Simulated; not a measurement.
# Be2Au: results and run times by method

The system is a crystal of composition Be2Au. A run at the r²SCAN level (3 atoms, 22×22×22 k mesh) needed 2.7 min, on 1 thread of an Arm Neoverse V1.

Cell: 3 atoms, space group I4/mmm, edges of 4.390 Å, angles of 140.3°, 140.3° and 57.4°, 11.42 Å³ per atom. Single points with forces, stress, bands on a path, DOS, Bader charges and populations, run with an electronic-structure code. Settings: a 22×22×22 k mesh; no spin polarisation. Hardware for each run: 1 thread of an Arm Neoverse V1.

| Method | Basis | Gap (eV) | Pressure (GPa) | Largest force (eV/Å) | Wall time | Notes |
| --- | --- | --- | --- | --- | --- | --- |
| LDA | PAW, 420 eV | none | −8.1 | 0.112 | 90 s | also fields on a grid |
| PBE | PAW, 420 eV | none | 0.0 | 0.002 | 96 s | also fields on a grid |
| r²SCAN | PAW, 500 eV | none | −1.8 | 0.043 | 2.7 min |  |

No ratio to PBE is drawn for r²SCAN, since the runs differ in settings.

The r²SCAN run was launched with `dft run input.yaml --threads 1 --pin off --max-ram 2560MiB --backend cpu --events-out ev --progress --plain --runs-dir out`.

Each time is the wall time of a single run on a shared host, where other jobs can slow it. The program was a development build of December 2026, and later builds may differ in speed. Results belong to these settings; their convergence is not shown here.
